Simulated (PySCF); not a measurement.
# C6H8N2 at 2 levels of theory: results, times and hardware

C6H8N2 (SMILES [H]N=C1CC(C#N)C1C) has 16 atoms, and is taken here as neutral and with spin multiplicity 1. A run at the PBE0/def2-SVP level (152 basis functions) took 9.6 s in PySCF, on 1 thread of an Arm Neoverse V1. Every run below took under a minute.

Neighbour distances: C–N 1.14 to 1.25 Å, C–C 1.43 to 1.56 Å, N–H 1.02 Å, C–H 1.09 Å. Single point, computed with PySCF 2.14.0 (with in-house routines). Settings: def2-SVP (152 functions); density fitting; continuum solvent, dimethylsulfoxide. PBE0 took 9.6 s on 1 thread of an Arm Neoverse V1. Result: energy −342.25968 hartree, HOMO–LUMO gap 7.13 eV, dipole 4.40 D.

The geometry is the same as above. NMR calculation with field gradients and fields on a grid, computed with PySCF 2.14.0 (with in-house routines). Settings: pcSseg-1 (176 functions); density fitting; continuum solvent, dimethylsulfoxide. KT3 took 29 s on 1 thread of an Arm Neoverse V1. Result: mean C shielding 113.2 ppm, mean H shielding 28.16 ppm, HOMO–LUMO gap 4.81 eV.

Each time is the wall time of a single run on a shared host, where other jobs can slow it. The results hold for the settings shown, and need not be converged.
